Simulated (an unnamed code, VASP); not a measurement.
# CsCu2Br3: PBEsol and r²SCAN

The system is a crystal of composition CsCu2Br3. A relaxation of cell and atoms at the r²SCAN+rVV10 level (6 atoms, 6×6×6 k mesh) finished in 69 min in VASP, with 1 MPI rank on an Intel Xeon.

Starting cell: 6 atoms, space group P6/mmm, edges of 6.927, 6.927 and 3.550 Å, angles of 90°, 90° and 120°, 24.59 Å³ per atom. Relaxation of cell and atoms, computed with VASP 6.6.1. Settings: plane waves to 660 eV with PAW (Br, Cs_sv, Cu); a 6×6×6 k mesh; no spin polarisation. r²SCAN+rVV10 took 69 min with 1 MPI rank on an Intel Xeon. Result: relaxed volume 25.46 Å³/atom, gap 0.15 eV.

The time of r²SCAN+rVV10 includes a first relaxation with PBE, which took 21 min.

Starting cell: 6 atoms, space group P1, edges of 7.024, 6.986 and 3.584 Å, angles of 90°, 90.1° and 120.8°, 25.18 Å³ per atom. Relaxation of cell and atoms, run with the unnamed code. Settings: plane waves to 420 eV with PAW; a 6×6×6 k mesh; no spin polarisation; PBEsol. Result: relaxed volume 27.16 Å³/atom, gap 1.22 eV.

Each step of the r²SCAN+rVV10 run was launched with `mpirun -np 1 vasp_std > vasp.out`.

Times are wall-clock times, each measured once on a host shared with other jobs, which makes it rough. Gaps are read on the k mesh, which can miss the band edges. Results belong to these settings; their convergence is not shown here.
